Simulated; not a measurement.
# CFGeSn at 3 levels of theory: results, times and hardware

CFGeSn (SMILES [F][Sn][C]#[Ge]) has 4 atoms, and is taken here as neutral and with spin multiplicity 2. A run at the CCSD(T)/def2-SVP level (86 basis functions) took 2.4 min, on 1 thread of an Intel Xeon at 2.5 GHz (Skylake/Cascade Lake).

Neighbour distances: Sn–F 1.98 Å, Sn–C 2.16 Å, Ge–C 1.81 Å. Single points, computed with an electronic-structure code. Settings: unrestricted; core potential. Hardware for each run: 1 thread of an Intel Xeon at 2.5 GHz (Skylake/Cascade Lake).

| Method | Basis | Energy (hartree) | Correlation energy (hartree) | Wall time | Notes |
| --- | --- | --- | --- | --- | --- |
| MP2 | def2-TZVPP (160 functions) | −2426.90909 | −0.88070 | 3.2 min | 15 frozen orbitals |
| CCSD(T) | def2-SVP (86 functions) | −2426.19573 | −0.61543 | 2.4 min | 15 frozen orbitals |

No cost ratio is given, since the runs differ in settings. ⟨S²⟩ of the unrestricted determinant reaches 1.17, against 0.75 for a pure spin state.

Another geometry was used too. Neighbour distances: Sn–F 2.31 Å, Sn–C 2.09 Å, Ge–C 1.86 Å. Single point, computed with an electronic-structure code. Settings: def2-SVP (86 functions); unrestricted; no search from other starts; core potential. r²SCAN-D4 took 9.9 s on 1 thread of an Intel Xeon at 2.5 GHz (Skylake/Cascade Lake). Result: energy −2428.80693 hartree.

The CCSD(T)/def2-SVP run was launched with `dft run input.yaml --threads 1 --pin off --max-ram 2610MiB --events-out events.jsonl --progress --plain --runs-dir runs`.

Times are wall-clock times, each measured once on a shared host, where other jobs can slow it. The times of the program are those of a development build of December 2026. Unless noted, its times include a search for a lower state from other starts. Results belong to these settings; their convergence is not shown here.
